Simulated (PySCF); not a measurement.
# C2H12GeOSi2: results and run times by method

C2H12GeOSi2 (SMILES CCO[SiH]([SiH3])[GeH3]) has 18 atoms, and is taken here as neutral and with spin multiplicity 1. A TDDFT calculation at the PBE0/def2-SVPD level (245 basis functions) finished in 35 s in PySCF, on 1 thread of an Intel Xeon 6975P-C (Granite Rapids). Every run below took under a minute.

Neighbour distances include: Ge–Si 2.33 Å, Si–Si 2.32 Å, Si–O 1.63 Å, C–O 1.40 Å. TDDFT calculation with polarisability, computed with PySCF 2.14.0 (with in-house routines). Settings: def2-SVPD (245 functions); density fitting. PBE0 (6 singlets and 2 triplets) took 35 s on 1 thread of an Intel Xeon 6975P-C (Granite Rapids). Result: lowest singlet excitation 5.58 eV, HOMO–LUMO gap 6.81 eV.

Another geometry was used too. Neighbour distances include: Ge–Si 2.36 Å, Si–Si 2.30 Å, Si–O 1.62 Å, C–O 1.40 Å. TDDFT calculation with polarisability, computed with PySCF 2.14.0 (with in-house routines). Settings: def2-SVPD (245 functions); density fitting. OLYP (3 singlets and 2 triplets) took 51 s on 1 thread of an Arm Neoverse V1. Result: lowest singlet excitation 5.30 eV, HOMO–LUMO gap 5.17 eV.

Times are wall-clock times, each measured once on a shared host, where other jobs can slow it. Results belong to these settings; their convergence is not shown here.
